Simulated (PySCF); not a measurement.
# C7H6N: results and run times by method

C7H6N (SMILES C#Cc1cc[nH+]cc1) has 14 atoms, and is taken here with a charge of +1 and with spin multiplicity 1. A TDDFT calculation at the PBE0/def2-SVPD level (208 basis functions) needed 28 s in PySCF, on 1 thread of an Arm Neoverse V2. Every run below took under a minute.

Neighbour distances: C–N 1.34 Å, C–C 1.20 to 1.41 Å, N–H 1.02 Å, C–H 1.05 to 1.08 Å. TDDFT calculations with polarisability, computed with PySCF 2.14.0 (with in-house routines). Settings: def2-SVPD (208 functions); density fitting. Each run used 1 thread of an Arm Neoverse V2.

| Method | Lowest singlet excitation (eV) | HOMO–LUMO gap (eV) | Wall time | Notes |
| --- | --- | --- | --- | --- |
| PBE0 | 3.96 | 5.10 | 28 s | 6 singlets and 2 triplets |
| ωB97X-D | 4.28 | 8.50 | 26 s | 1 singlet and 2 triplets |

No cost ratio is given, since the runs differ in settings.

Each time is the wall time of a single run on a shared host, where other jobs can slow it. Results belong to these settings; their convergence is not shown here.
